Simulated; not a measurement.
# What LDA and CCSD(T) cost for CH2AlClFN

CH2AlClFN (SMILES N=[C](Cl)[AlH][F]) has 7 atoms, and is taken here as neutral and with spin multiplicity 1. A run at the CCSD(T)/def2-TZVPP level (205 basis functions) took 56 s, on 2 threads of an Intel Xeon Platinum 8581C (Emerald Rapids). Every run below took under a minute.

Neighbour distances include: C–Cl 1.78 Å, Al–F 1.64 Å, Al–C 1.97 Å, C–N 1.25 Å. Single points, run with an electronic-structure code. Each run used 2 threads of an Intel Xeon Platinum 8581C (Emerald Rapids).

| Method | Basis | Energy (hartree) | Correlation energy (hartree) | HOMO–LUMO gap (eV) | Dipole (D) | Wall time | Notes |
| --- | --- | --- | --- | --- | --- | --- | --- |
| LDA | def2-TZVPP (205 functions) | −892.72624 | – | 3.70 | – | 1.1 s |  |
| revPBE-D4 | def2-TZVPP (205 functions) | −896.51731 | – | 3.89 | – | 1.7 s |  |
| B97M-V | def2-TZVPP (205 functions) | −896.47822 | – | 4.44 | – | 6.0 s |  |
| r²SCAN-D4 | def2-TZVPP (205 functions) | −896.54944 | – | 4.31 | 1.17 | 3.6 s | also forces |
| HSE06-D4 | def2-TZVPP (205 functions) | −896.20644 | – | 5.29 | – | 2.8 s |  |
| PBE0-D4 | def2-TZVPP (205 functions) | −896.22909 | – | 6.07 | – | 2.5 s |  |
| ωB97X-V | def2-TZVPP (205 functions) | −896.52360 | – | 10.47 | – | 6.5 s |  |
| B2PLYP | def2-TZVPP (205 functions) | −896.32855 | – | – | – | 4.0 s | 13 frozen orbitals |
| MP2 | def2-QZVPP (371 functions) | −895.47326 | −0.94408 | – | – | 15 s | 13 frozen orbitals |
| RPA@PBE | def2-TZVPP (205 functions) | −895.81470 | −1.37823 | – | – | 4.0 s | 13 frozen orbitals |
| CCSD(T) | def2-TZVPP (205 functions) | −895.43569 | −0.93554 | – | – | 56 s | 13 frozen orbitals |

With matching settings and hardware, B2PLYP/def2-TZVPP took about 3.6 times as long as LDA/def2-TZVPP, RPA@PBE/def2-TZVPP about 3.6 times and CCSD(T)/def2-TZVPP about 51 times. No ratio to LDA/def2-TZVPP is drawn for r²SCAN-D4/def2-TZVPP or MP2/def2-QZVPP, since the runs differ in settings.

The CCSD(T)/def2-TZVPP run was launched with `dft run in.yaml --threads 2 --pin off --events-out ev --progress --plain --max-ram 4352MiB`.

Each time is the wall time of a single run on a host shared with other jobs, which makes it rough. The program was a development build of December 2026, and later builds may differ in speed. Unless noted, its times include a search for a lower state from other starts. Results belong to these settings; their convergence is not shown here.
